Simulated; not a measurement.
# LiSiHO3: results and run times by method

LiSiHO3 has 6 atoms, and is taken here as neutral and with spin multiplicity 1. A run at the r²SCAN-D4/def2-SVP level (74 basis functions) needed 4.2 s, on 1 thread of an Intel Xeon at 2.5 GHz (Skylake/Cascade Lake).

Neighbour distances: Si–O 1.51 to 1.73 Å, O–O 1.49 Å, Li–O 1.72 Å, Si–H 1.44 Å. Single points, run with an electronic-structure code. Each run used 1 thread of an Intel Xeon at 2.5 GHz (Skylake/Cascade Lake).

| Method | Basis | Energy (hartree) | Wall time | Notes |
| --- | --- | --- | --- | --- |
| r²SCAN-D4 | def2-SVP (74 functions) | −522.88768 | 4.2 s | no search from other starts |
| HF | STO-3G (30 functions) | −515.00390 | 0.76 s |  |

No cost ratio is given, since the runs differ in settings.

The r²SCAN-D4/def2-SVP run was launched with `dft run input.yaml --threads 1 --pin off --max-ram 2610MiB --events-out events.jsonl --progress --plain --runs-dir runs`.

Each time is the wall time of a single run on a host shared with other jobs, which makes it rough. The program was a development build of December 2026, and later builds may differ in speed. Unless noted, its times include a search for a lower state from other starts. Results belong to these settings; their convergence is not shown here.
